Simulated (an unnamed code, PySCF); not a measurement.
# What r²SCAN and CCSD(T) cost for Si4H10SO

Si4H10SO (SMILES [SiH3]O[SiH2][SiH2]S[SiH3]) has 16 atoms, and is taken here as neutral and with spin multiplicity 1. A run at the CCSD(T)/def2-SVP level (154 basis functions) needed 26 s in the unnamed code, on 4 threads of an Arm Neoverse V1.

Neighbour distances: Si–S 2.17 Å, Si–Si 2.36 Å, Si–O 1.66 to 1.67 Å, Si–H 1.49 to 1.50 Å. Single points, computed with the unnamed code. Each run used 4 threads of an Arm Neoverse V1.

| Method | Basis | Energy (hartree) | Correlation energy (hartree) | Wall time | Notes |
| --- | --- | --- | --- | --- | --- |
| MP2 | def2-TZVPP (381 functions) | −1635.08704 | −0.90839 | 14 s | 26 frozen orbitals |
| CCSD(T) | def2-SVP (154 functions) | −1634.34495 | −0.82189 | 26 s | 26 frozen orbitals |

No cost ratio is given, since the runs differ in settings.

Another geometry was used too. Neighbour distances: Si–S 2.14 to 2.16 Å, Si–Si 2.30 Å, Si–O 1.62 Å, Si–H 1.45 to 1.47 Å. NMR calculation with field gradients, computed with PySCF 2.14.0 (with in-house routines). Settings: pcSseg-1 (187 functions); density fitting; PBE0. Result: mean H shielding 26.72 ppm, HOMO–LUMO gap 6.15 eV.

Another geometry was used too. Neighbour distances: Si–S 2.14 to 2.17 Å, Si–Si 2.31 Å, Si–O 1.62 Å, Si–H 1.45 to 1.47 Å. Single point, computed with the unnamed code. Settings: def2-SVP (154 functions); no search from other starts. r²SCAN-D4 took 2.6 s on 4 threads of an Arm Neoverse V1. Result: energy −1636.77941 hartree.

The CCSD(T)/def2-SVP run was launched with `dft run input.yaml --threads 4 --pin off --max-ram 7830MiB --events-out events.jsonl --progress --plain --runs-dir runs`.

Each time is the wall time of a single run on a shared host, where other jobs can slow it. The unnamed code was a development build of December 2026, and later builds may differ in speed. Unless noted, its times include a search for a lower state from other starts. The results hold for the settings shown, and need not be converged.
